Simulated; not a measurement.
# The cost of calculations on BSiH2

BSiH2 has 4 atoms, and is taken here as neutral and with spin multiplicity 6, which need not be its ground state. A run at the CCSDT(Q)/cc-pVTZ level (92 basis functions) needed 19 s, on one NVIDIA H100 GPU and 2 threads of an AMD EPYC 7R13 (Zen 3). Every run below took under five minutes.

Neighbour distances: B–Si 1.99 Å, B–H 1.19 Å. Single points, computed with an electronic-structure code.

| Method | Basis | Energy (hartree) | Correlation energy (hartree) | Wall time | Hardware | Notes |
| --- | --- | --- | --- | --- | --- | --- |
| BLYP | cc-pVTZ (92 functions) | −315.13877 | – | 4.3 s | 1 × NVIDIA H100 + 2 threads, AMD EPYC 7R13 (Zen 3) | unrestricted |
| PBE | cc-pVTZ (92 functions) | −314.97233 | – | 6.5 s | 1 × NVIDIA H100 + 2 threads, AMD EPYC 7R13 (Zen 3) | unrestricted |
| r²SCAN | cc-pVTZ (92 functions) | −315.13634 | – | 5.0 s | 1 × NVIDIA H100 + 2 threads, AMD EPYC 7R13 (Zen 3) | unrestricted |
| HF | cc-pVTZ (92 functions) | −314.47588 | – | 2.3 s | 1 thread, AMD EPYC 7R13 (Zen 3) | unrestricted |
| B3LYP | cc-pVTZ (92 functions) | −315.17842 | – | 8.0 s | 1 × NVIDIA H100 + 2 threads, AMD EPYC 7R13 (Zen 3) | unrestricted |
| PBE0 | cc-pVTZ (92 functions) | −315.00757 | – | 4.6 s | 1 × NVIDIA H100 + 2 threads, AMD EPYC 7R13 (Zen 3) | unrestricted |
| ωB97M-V | cc-pVTZ (92 functions) | −315.10338 | – | 7.5 s | 1 × NVIDIA H100 + 2 threads, AMD EPYC 7R13 (Zen 3) | unrestricted |
| B2PLYP | cc-pVTZ (92 functions) | −315.00123 | – | 4.0 s | 1 × NVIDIA H100 + 2 threads, AMD EPYC 7R13 (Zen 3) | 6 frozen orbitals; unrestricted |
| MP2 | 6-31++G** (54 functions) | −314.54489 | −0.10329 | 1.9 s | 1 thread, Intel Xeon Platinum 8375C (Ice Lake) | 6 frozen orbitals; unrestricted |
| CCSD(T) | cc-pVTZ (92 functions) | −314.64218 | −0.16629 | 6.5 s | 1 × NVIDIA H100 + 2 threads, AMD EPYC 7R13 (Zen 3) | 6 frozen orbitals; unrestricted |
| CCSD(T) | def2-QZVPP (187 functions) | −314.65563 | −0.17351 | 12 s | 1 × NVIDIA H100 + 2 threads, AMD EPYC 7R13 (Zen 3) | 6 frozen orbitals; unrestricted |
| CCSDT(Q) | cc-pVTZ (92 functions) | −314.64367 | −0.16779 | 19 s | 1 × NVIDIA H100 + 2 threads, AMD EPYC 7R13 (Zen 3) | 6 frozen orbitals; unrestricted |
| CCSDTQ | cc-pVDZ (42 functions) | −314.59764 | −0.14327 | 65 s | 1 × NVIDIA H100 + 2 threads, AMD EPYC 7R13 (Zen 3) | 6 frozen orbitals; restricted open-shell |
| full CI | 6-31G (26 functions) | −314.48922 | – | 76 s | 1 thread, Intel Xeon Platinum 8375C (Ice Lake) | 6 frozen orbitals; restricted open-shell |

No ratio to PBE/cc-pVTZ is drawn for the higher levels, because of different hardware or settings or searches for a lower state. CCSDT(Q)/cc-pVTZ lies 1.49 millihartree below CCSD(T)/cc-pVTZ.

The CCSDT(Q)/cc-pVTZ run was launched with `dft run in.yaml --threads 2 --pin off --events-out ev --progress --plain --max-ram 16896MiB --backend cuda --devices 0, --max-vram 18GiB`.

Times are wall-clock times, each measured once on a host shared with other jobs, which makes it rough. Other jobs may have used the GPU too. The program was a development build of December 2026, and later builds may differ in speed. Unless noted, its times include a search for a lower state from other starts. The results hold for the settings shown, and need not be converged.
